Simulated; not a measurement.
# Timings for BSiCl: PBE, CCSD(T) and more

BSiCl has 3 atoms, and is taken here as neutral and with spin multiplicity 3, which need not be its ground state. A run at the CCSD(T)/def2-QZVPP level (197 basis functions) finished in 23 s, on 4 threads of an Arm Neoverse V2. Every run below took under a minute.

Neighbour distances: B–Cl 1.69 Å, B–Si 1.88 Å. Single points, computed with an electronic-structure code.

| Method | Basis | Energy (hartree) | Correlation energy (hartree) | Dipole (D) | Wall time | Hardware | Notes |
| --- | --- | --- | --- | --- | --- | --- | --- |
| PBE | cc-pVDZ (50 functions) | −774.09970 | – | – | 1.3 s | 1 thread, Arm Neoverse V1 | unrestricted |
| r²SCAN | cc-pVDZ (50 functions) | −774.40082 | – | 1.27 | 3.8 s | 1 thread, Arm Neoverse V1 | unrestricted; also forces |
| HF | cc-pVDZ (50 functions) | −773.06881 | – | – | 0.66 s | 1 thread, Arm Neoverse V1 | unrestricted |
| B3LYP | cc-pVDZ (50 functions) | −774.50628 | – | – | 1.6 s | 1 thread, Arm Neoverse V1 | unrestricted |
| r²SCAN0 | cc-pVDZ (50 functions) | −774.39203 | – | – | 4.1 s | 1 thread, Arm Neoverse V1 | unrestricted |
| ωB97M-V | cc-pVDZ (50 functions) | −774.42309 | – | 0.98 | 8.5 s | 1 thread, Arm Neoverse V1 | unrestricted; also forces |
| B2PLYP | cc-pVDZ (50 functions) | −774.17161 | – | – | 2.2 s | 1 thread, Arm Neoverse V1 | 11 frozen orbitals; unrestricted |
| MP2 | cc-pVDZ (50 functions) | −773.33009 | −0.26128 | – | 0.63 s | 1 thread, Arm Neoverse V1 | 11 frozen orbitals; unrestricted |
| RPA@PBE | cc-pVDZ (50 functions) | −773.50994 | −0.46431 | – | 1.6 s | 1 thread, Arm Neoverse V1 | 11 frozen orbitals; unrestricted |
| SC-NEVPT2(4,5) | cc-pVDZ (50 functions) | −773.33361 | – | – | 2.4 s | 1 thread, Arm Neoverse V1 | frozen core; restricted open-shell |
| CCSD(T) | cc-pVDZ (50 functions) | −773.37536 | −0.30655 | – | 4.5 s | 1 thread, Arm Neoverse V1 | 11 frozen orbitals; unrestricted; no search from other starts; also forces |
| CCSD(T) | def2-TZVPP (115 functions) | −773.48501 | −0.39847 | – | 11 s | 1 × NVIDIA H100 + 2 threads, AMD EPYC 7R13 (Zen 3) | 11 frozen orbitals; unrestricted |
| CCSD(T) | def2-QZVPP (197 functions) | −773.53472 | −0.42672 | – | 23 s | 4 threads, Arm Neoverse V2 | 11 frozen orbitals; unrestricted |
| CCSDT(Q) | cc-pVDZ (50 functions) | −773.37773 | −0.30892 | – | 39 s | 1 thread, Arm Neoverse V1 | 11 frozen orbitals; unrestricted |

No ratio to PBE/cc-pVDZ is drawn for the higher levels, because of different hardware or settings or searches for a lower state.

The CCSD(T)/def2-QZVPP run was launched with `dft run in.yaml --threads 4 --pin off --events-out ev --progress --plain --max-ram 9574MiB`.

Times are wall-clock times, each measured once on a host shared with other jobs, which makes it rough. Other jobs may have used the GPU too. The program was a development build of December 2026, and later builds may differ in speed. Unless noted, its times include a search for a lower state from other starts. The results hold for the settings shown, and need not be converged.
